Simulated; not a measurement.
# C4H5BClF at 4 levels of theory: results, times and hardware

C4H5BClF (SMILES FB(Cl)C1=CCC1) has 12 atoms, and is taken here as neutral and with spin multiplicity 1. A run at the CCSD(T)/def2-SVP level (127 basis functions) needed 32 s, on 2 threads of an Intel Xeon at 2.7 GHz. Every run below took under a minute.

Neighbour distances include: B–Cl 1.77 Å, B–F 1.33 Å, C–C 1.36 to 1.57 Å, B–C 1.53 Å. Single points, run with an electronic-structure code. Each one ran with 2 threads of an Intel Xeon at 2.7 GHz.
- PBE0 (def2-SVPD, 190 functions; also forces): 9.0 s; energy −739.59062 hartree, HOMO–LUMO gap 6.04 eV, dipole 2.69 D
- MP2 (def2-TZVPP, 298 functions; 11 frozen orbitals): 18 s; energy −739.36213 hartree, correlation energy −1.17353 hartree
- CCSD(T) (def2-SVP, 127 functions; 11 frozen orbitals): 32 s; energy −738.72444 hartree, correlation energy −1.01124 hartree

No ratio to PBE0/def2-SVPD is drawn for MP2/def2-TZVPP or CCSD(T)/def2-SVP, since the runs differ in settings.

Another geometry was used too. Neighbour distances include: B–Cl 1.72 Å, B–F 1.33 Å, C–C 1.35 to 1.55 Å, B–C 1.53 Å. Single point, run with an electronic-structure code. Settings: def2-SVP (127 functions); no search from other starts. r²SCAN-D4 took 2.2 s on 2 threads of an Intel Xeon at 2.7 GHz. Result: energy −739.85256 hartree.

The CCSD(T)/def2-SVP run was launched with `dft run input.yaml --threads 2 --pin off --max-ram 4350MiB --events-out events.jsonl --progress --plain --runs-dir runs`.

Each time is the wall time of a single run on a shared host, where other jobs can slow it. The times of the program are those of a development build of December 2026. Unless noted, its times include a search for a lower state from other starts. Results belong to these settings; their convergence is not shown here.
